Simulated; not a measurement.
# Timings for C2H3Cl3GaN: ωB97X-V and B2GP-PLYP

C2H3Cl3GaN has 10 atoms, and is taken here with a charge of +1 and with spin multiplicity 2. A run at the B2GP-PLYP/x2c-TZVPPall level (309 basis functions) needed 38 s, on 4 threads of an AMD EPYC 9R45 (Zen 5). Every run below took under five minutes.

Neighbour distances include: Ga–Cl 2.11 to 2.17 Å, Ga–N 2.09 Å, C–N 1.17 Å, C–C 1.39 Å. The geometry need not be a minimum. Single point with forces, computed with an electronic-structure code. Settings: 6-31G* (134 functions); unrestricted. ωB97X-V took 81 s on 4 threads of an AMD EPYC 9R45 (Zen 5). Result: energy −3437.25899 hartree.

Another geometry was used too. Neighbour distances include: Ga–Cl 2.10 to 2.18 Å, Ga–N 2.04 Å, C–N 1.13 Å, C–C 1.44 Å. The geometry need not be a minimum. Single point with forces, computed with an electronic-structure code. Settings: x2c-TZVPPall (309 functions); unrestricted. B2GP-PLYP (27 frozen orbitals) took 38 s on 4 threads of an AMD EPYC 9R45 (Zen 5). Result: energy −3460.24085 hartree.

The B2GP-PLYP/x2c-TZVPPall run was launched with `dft run in.yaml --threads 4 --pin off --events-out ev --progress --plain --max-ram 11315MiB`.

Each time is the wall time of a single run on a host shared with other jobs, which makes it rough. The times of the program are those of a development build of December 2026. Unless noted, its times include a search for a lower state from other starts. The results hold for the settings shown, and need not be converged.
